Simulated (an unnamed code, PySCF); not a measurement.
# How long does MP2 take for C2H6Se?

C2H6Se has 9 atoms, and is taken here with a charge of +1 and with spin multiplicity 2. A run at the MP2/ccECP-cc-pVTZ level (171 basis functions) finished in 2.5 min in PySCF, on 1 thread of an Arm Neoverse N1.

Neighbour distances: C–Se 1.99 Å, C–C 1.52 Å, Se–H 1.47 Å, C–H 1.09 to 1.10 Å. Single point, computed with the unnamed code. Settings: def2-TZVPD (185 functions); unrestricted; PBE0. Result: energy −2480.69555 hartree.

Another geometry was used too. Neighbour distances: C–Se 1.96 Å, C–C 1.51 Å, Se–H 1.47 Å, C–H 1.09 Å. Single point, run with PySCF 2.14.0. Settings: ccECP-cc-pVTZ (171 functions); unrestricted; core potential. MP2 took 2.5 min on 1 thread of an Arm Neoverse N1. Result: energy −23.88267 hartree, correlation energy −0.48077 hartree.

The MP2/ccECP-cc-pVTZ run was launched with `OMP_NUM_THREADS=1 python calc.py`.

Times are wall-clock times, each measured once on a shared host, where other jobs can slow it. The unnamed code was a development build of December 2026. Results belong to these settings; their convergence is not shown here.
